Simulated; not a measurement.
SiNH6S at 6 levels of theory: results, times and hardware

SiNH6S (SMILES N[SiH2][SH2+]) has 9 atoms, and is taken here with a charge of +1 and with spin multiplicity 1. A run at the CCSD(T)/def2-TZVPP level (199 basis functions) finished in 56 s, on 2 threads of an Arm Neoverse V1. Every run below took under a minute.

Neighbour distances include: Si–S 2.37 Å, Si–N 1.66 Å, S–H 1.35 Å, Si–H 1.47 Å. Single points, run with an electronic-structure code. Settings: def2-TZVPP (199 functions). Each run used 2 threads of an Arm Neoverse V1.

Method     Energy (hartree)  Correlation energy (hartree)  HOMO–LUMO gap (eV)  Wall time  Notes
PBE-D4     −745.47199        –                             –                   3.2 s
r²SCAN-D4  −745.77812        –                             –                   6.5 s
B3LYP-D4   −745.91753        –                             –                   5.5 s
PBE0-D4    −745.53967        –                             7.54                5.0 s
ωB97M-V    −745.78487        –                             –                   12 s
CCSD(T)    −744.83594        −0.58376                      –                   56 s       11 frozen orbitals

With matching settings and hardware, r²SCAN-D4 took about 2.0 times as long as PBE-D4, ωB97M-V about 3.6 times and CCSD(T) about 17 times.

The CCSD(T) run was launched with:
    dft run in.yaml --threads 2 --pin off --events-out ev --progress --plain --max-ram 4352MiB

Each time is the wall time of a single run on a host shared with other jobs, which makes it rough. The program was a development build of December 2026, and later builds may differ in speed. Unless noted, its times include a search for a lower state from other starts. The results hold for the settings shown, and need not be converged.
